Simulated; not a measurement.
How long does r²SCAN take for BeAu?

The system is a crystal of composition BeAu. A relaxation of cell and atoms at the r²SCAN level (8 atoms, 8×8×8 k mesh) finished in 2.1 min, on 2 threads of an Arm Neoverse V1. Every run below took under five minutes.

Starting cell: 8 atoms, space group P2_13, edges of 4.712 Å, angles of 90°, 13.08 Å³ per atom. Relaxations of cell and atoms, computed with an electronic-structure code. Settings: an 8×8×8 k mesh; no spin polarisation. Each run used 2 threads of an Arm Neoverse V1.

Method      Basis        Relaxed volume (Å³/atom)  Gap (eV)  Wall time
LDA         PAW, 420 eV  12.32                     none      69 s
PBE-D3(BJ)  PAW, 420 eV  12.56                     none      58 s
r²SCAN      PAW, 500 eV  12.86                     none      2.1 min

No ratio to PBE-D3(BJ) is drawn for r²SCAN, since the runs differ in settings.

The r²SCAN run was launched with:
    dft run input.yaml --threads 2 --pin off --max-ram 5120MiB --backend cpu --events-out ev --progress --plain --runs-dir out

Each time is the wall time of a single run on a shared host, where other jobs can slow it. The program was a development build of December 2026, and later builds may differ in speed. Results belong to these settings; their convergence is not shown here.
